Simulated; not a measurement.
# How long does HSE06 take for Si16N15O9?

The system is a supercell of composition Si16N15O9 with a charge of −1 per cell. A run at the HSE06 level (40 atoms, 1×1×1 shifted k mesh) needed 17 s, on 8 threads of an Intel Xeon Platinum 8488C (Sapphire Rapids), building on an earlier run.

Cell: 40 atoms, edges of 7.355, 10.161 and 10.489 Å, angles of 41.7°, 66.8° and 71.5°, 11.97 Å³ per atom. Single points with forces, run with an electronic-structure code. Settings: a 1×1×1 shifted k mesh; no spin polarisation. Each run used 8 threads of an Intel Xeon Platinum 8488C (Sapphire Rapids).

| Method | Basis | Gap (eV) | Largest force (eV/Å) | Wall time | Notes |
| --- | --- | --- | --- | --- | --- |
| LDA | PAW (an earlier set), 420 eV | 3.70 | 0.312 | 2.1 s |  |
| PBEsol | PAW (an earlier set), 550 eV | 3.77 | 0.026 | 2.9 s |  |
| HSE06 | PAW (an earlier set), 420 eV | 5.13 | 0.412 | 17 s | started from an earlier run; also populations and analysis of states |

No ratio to LDA is drawn for HSE06, since the runs differ in settings. The gap is 1.43 eV wider with HSE06 than with LDA.

The HSE06 run was launched with `dft run input.yaml --threads 8 --pin off --max-ram 18841MiB --backend cpu --events-out ev --progress --plain --runs-dir out`.

Times are wall-clock times, each measured once on a host shared with other jobs, which makes it rough. The times of the program are those of a development build of December 2026. Gaps lie between the cell's highest filled and lowest empty level on the k mesh. The 1×1×1 mesh is coarse, and a denser one would cost more. The results hold for the settings shown, and need not be converged.
